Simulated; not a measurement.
C3H6BeLi at 2 levels of theory: results, times and hardware

C3H6BeLi has 11 atoms, and is taken here as neutral and with spin multiplicity 2. A run at the r²SCAN-D4/def2-SVP level (90 basis functions) took 3.6 s, on 2 threads of an Arm Neoverse V1. Every run below took under ten seconds.

Neighbour distances include: C–C 1.43 to 1.50 Å, Be–C 1.69 to 1.85 Å, Li–C 1.95 to 2.41 Å, C–H 1.09 to 1.12 Å. Single points, computed with an electronic-structure code. Settings: unrestricted. Each one ran with 2 threads of an Arm Neoverse V1.

Method     Basis                    Energy (hartree)  Wall time  Notes
r²SCAN-D4  def2-SVP (90 functions)  −139.91323        3.6 s      no search from other starts
HF         STO-3G (31 functions)    −137.38202        0.32 s

No cost ratio is given, since the runs differ in settings.

The r²SCAN-D4/def2-SVP run was launched with:
    dft run input.yaml --threads 2 --pin off --max-ram 4350MiB --events-out events.jsonl --progress --plain --runs-dir runs

Each time is the wall time of a single run on a shared host, where other jobs can slow it. The program was a development build of December 2026, and later builds may differ in speed. Unless noted, its times include a search for a lower state from other starts. Results belong to these settings; their convergence is not shown here.
